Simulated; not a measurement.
# How long does CCSD(T) take for C3H4BrNSSi?

C3H4BrNSSi (SMILES [SiH3]c1ncsc1Br) has 11 atoms, and is taken here as neutral and with spin multiplicity 1. A run at the CCSD(T)/def2-SVP level (144 basis functions) needed 63 s, on 2 threads of an Arm Neoverse V1.

Neighbour distances include: C–Br 1.86 Å, C–S 1.72 to 1.73 Å, Si–C 1.89 Å, C–N 1.29 to 1.37 Å. Single points, run with an electronic-structure code. Each run used 2 threads of an Arm Neoverse V1.
- MP2 (def2-TZVPP, 312 functions; 23 frozen orbitals): 23 s; energy −3430.55943 hartree, correlation energy −1.24684 hartree
- CCSD(T) (def2-SVP, 144 functions; 23 frozen orbitals): 63 s; energy −3429.65559 hartree, correlation energy −1.09556 hartree

No ratio is drawn from the two times, since the runs differ in settings.

Another geometry was used too. Neighbour distances include: C–Br 1.87 Å, C–S 1.74 Å, Si–C 1.89 Å, C–N 1.28 to 1.36 Å. Single point, computed with an electronic-structure code. Settings: def2-SVP (144 functions); no search from other starts. r²SCAN-D4 took 4.8 s on 2 threads of an Arm Neoverse V1. Result: energy −3432.48684 hartree, HOMO–LUMO gap 4.36 eV.

The CCSD(T)/def2-SVP run was launched with `dft run input.yaml --threads 2 --pin off --max-ram 5220MiB --events-out events.jsonl --progress --plain --runs-dir runs`.

Each time is the wall time of a single run on a host shared with other jobs, which makes it rough. The program was a development build of December 2026, and later builds may differ in speed. Unless noted, its times include a search for a lower state from other starts. The results hold for the settings shown, and need not be converged.
